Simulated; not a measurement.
# The cost of calculations on Ba2NBr

The system is a crystal of composition Ba2NBr. A relaxation of cell and atoms at the r²SCAN level (4 atoms, 9×9×9 k mesh) finished in 2.1 min, on 1 thread of an Arm Neoverse V2. Every run below took under five minutes.

Starting cell: 4 atoms, space group R-3m, edges of 8.295 Å, angles of 29.1°, 29.86 Å³ per atom. Relaxations of cell and atoms, computed with an electronic-structure code. Settings: a 9×9×9 k mesh; no spin polarisation.
- PBE (plane waves to 420 eV with PAW): 37 s on 1 thread of an Intel Xeon Platinum 8488C (Sapphire Rapids); relaxed volume 29.77 Å³/atom, gap 1.18 eV
- r²SCAN (plane waves to 500 eV with PAW): 2.1 min on 1 thread of an Arm Neoverse V2; relaxed volume 29.37 Å³/atom, gap 1.37 eV

No cost ratio is given, since the runs differ in hardware and settings.

The r²SCAN run was launched with `dft run input.yaml --threads 1 --pin off --max-ram 2560MiB --backend cpu --events-out ev --progress --plain --runs-dir out`.

Times are wall-clock times, each measured once on a shared host, where other jobs can slow it. The program was a development build of December 2026, and later builds may differ in speed. Gaps are read on the k mesh, which can miss the band edges. The results hold for the settings shown, and need not be converged.
